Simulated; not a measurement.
# The cost of calculations on CH2F3V

CH2F3V has 7 atoms, and is taken here with a charge of +1 and with spin multiplicity 2. A run at the PBE0-D4/def2-TZVP level (181 basis functions) took 4.1 s, on 4 threads of an Arm Neoverse V2, building on an earlier run. Every run below took under ten seconds.

Neighbour distances: V–F 1.70 to 1.73 Å, V–C 1.77 Å, C–H 1.10 Å. Single points, computed with an electronic-structure code. Settings: def2-TZVP (181 functions); unrestricted; no search from other starts; started from an earlier run. Each run used 4 threads of an Arm Neoverse V2.
- PBE-D4: 2.9 s; energy −1282.23087 hartree
- r²SCAN-D4: 7.0 s; energy −1282.59890 hartree
- PBE0-D4: 4.1 s; energy −1282.18308 hartree

No ratio to PBE-D4 is drawn for r²SCAN-D4 or PBE0-D4, because of a start from an earlier run.

The PBE0-D4 run was launched with `dft run in.yaml --threads 4 --pin off --events-out ev --progress --plain --max-ram 3916MiB`.

Times are wall-clock times, each measured once on a host shared with other jobs, which makes it rough. The program was a development build of December 2026, and later builds may differ in speed. The results hold for the settings shown, and need not be converged.
